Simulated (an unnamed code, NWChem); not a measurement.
# The cost of calculations on CH7Si2

CH7Si2 has 10 atoms, and is taken here with a charge of −1 and with spin multiplicity 1. A run at the PBE0/def2-SVP level (85 basis functions) took 66 s in NWChem, on 1 thread of an Intel Xeon Platinum 8259CL (Cascade Lake).

Neighbour distances: Si–Si 2.55 Å, Si–C 1.87 to 1.92 Å, Si–H 1.47 to 1.55 Å, C–H 1.09 Å. Single points with forces, computed with NWChem 7.3.0. Each run used 1 thread of an Intel Xeon Platinum 8259CL (Cascade Lake).

| Method | Basis | Energy (hartree) | HOMO–LUMO gap (eV) | Wall time |
| --- | --- | --- | --- | --- |
| HF | def2-SVP (85 functions) | −619.52820 | 10.49 | 21 s |
| B3LYP | STO-3G (30 functions) | −613.93640 | 7.68 | 20 s |
| PBE0 | def2-SVP (85 functions) | −620.75432 | – | 66 s |

No ratio to HF/def2-SVP is drawn for B3LYP/STO-3G or PBE0/def2-SVP, since the runs differ in settings. The highest filled level lies above zero in at least one run, where the extra charge is then held only by the finite basis.

Neighbour distances: Si–Si 2.55 Å, Si–C 1.87 to 1.92 Å, Si–H 1.47 to 1.55 Å, C–H 1.09 Å. Single point, computed with the unnamed code. Settings: def2-SVPD (124 functions); no search from other starts. r²SCAN-D4 result: energy −620.98337 hartree.

The PBE0/def2-SVP run was launched with `nwchem run.nw > run.out`.

Times are wall-clock times, each measured once on a host shared with other jobs, which makes it rough. The results hold for the settings shown, and need not be converged.
